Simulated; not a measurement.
# C2H5FO3 at 4 levels of theory: results, times and hardware

C2H5FO3 (SMILES OCC(O)(O)F) has 11 atoms, and is taken here as neutral and with spin multiplicity 1. A run at the CCSD(T)/def2-SVP level (109 basis functions) finished in 28 s, on 2 threads of an Intel Xeon at 2.5 GHz (Skylake/Cascade Lake). Every run below took under a minute.

Neighbour distances include: C–F 1.36 Å, C–O 1.37 to 1.40 Å, C–C 1.52 Å, O–H 0.97 Å. Single points, computed with an electronic-structure code. Hardware for each run: 2 threads of an Intel Xeon at 2.5 GHz (Skylake/Cascade Lake).
- PBE0 (def2-SVPD, 172 functions; also forces): 11 s; energy −404.05576 hartree, HOMO–LUMO gap 8.81 eV, dipole 1.82 D
- MP2 (def2-TZVPP, 256 functions; 6 frozen orbitals): 17 s; energy −404.16175 hartree, correlation energy −1.30150 hartree
- CCSD(T) (def2-SVP, 109 functions; 6 frozen orbitals): 28 s; energy −403.44315 hartree, correlation energy −1.07344 hartree

No ratio to PBE0/def2-SVPD is drawn for MP2/def2-TZVPP or CCSD(T)/def2-SVP, since the runs differ in settings.

Another geometry was used too. Neighbour distances include: C–F 1.43 Å, C–O 1.35 to 1.40 Å, C–C 1.53 Å, O–H 0.97 Å. Single point, run with an electronic-structure code. Settings: def2-SVP (109 functions); no search from other starts. r²SCAN-D4 took 3.3 s on 2 threads of an Intel Xeon at 2.5 GHz (Skylake/Cascade Lake). Result: energy −404.24015 hartree.

The CCSD(T)/def2-SVP run was launched with `dft run input.yaml --threads 2 --pin off --max-ram 4350MiB --events-out events.jsonl --progress --plain --runs-dir runs`.

Each time is the wall time of a single run on a host shared with other jobs, which makes it rough. The times of the program are those of a development build of December 2026. Unless noted, its times include a search for a lower state from other starts. Results belong to these settings; their convergence is not shown here.
